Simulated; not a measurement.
# The cost of calculations on BSiH3S

BSiH3S (SMILES B1[SiH2]S1) has 6 atoms, and is taken here as neutral and with spin multiplicity 3, which need not be its ground state. A run at the r²SCAN-D4/def2-SVP level (65 basis functions) finished in 1.6 s, on 2 threads of an Arm Neoverse V1. Every run below took under ten seconds.

Neighbour distances include: Si–S 2.17 Å, B–S 1.76 Å, B–Si 1.93 Å, Si–H 1.48 Å. Single point, run with an electronic-structure code. Settings: def2-SVPD (95 functions); unrestricted. LDA took 4.0 s on 2 threads of an Arm Neoverse V1. Result: energy −711.15056 hartree.

Another geometry was used too. Neighbour distances include: Si–S 2.26 Å, B–S 1.75 Å, B–Si 1.91 Å, Si–H 1.46 Å. Single point, run with an electronic-structure code. Settings: def2-SVP (65 functions); unrestricted; no search from other starts. r²SCAN-D4 took 1.6 s on 2 threads of an Arm Neoverse V1. Result: energy −713.90318 hartree.

The r²SCAN-D4/def2-SVP run was launched with `dft run input.yaml --threads 2 --pin off --max-ram 4350MiB --events-out events.jsonl --progress --plain --runs-dir runs`.

Times are wall-clock times, each measured once on a shared host, where other jobs can slow it. The times of the program are those of a development build of December 2026. Unless noted, its times include a search for a lower state from other starts. Results belong to these settings; their convergence is not shown here.
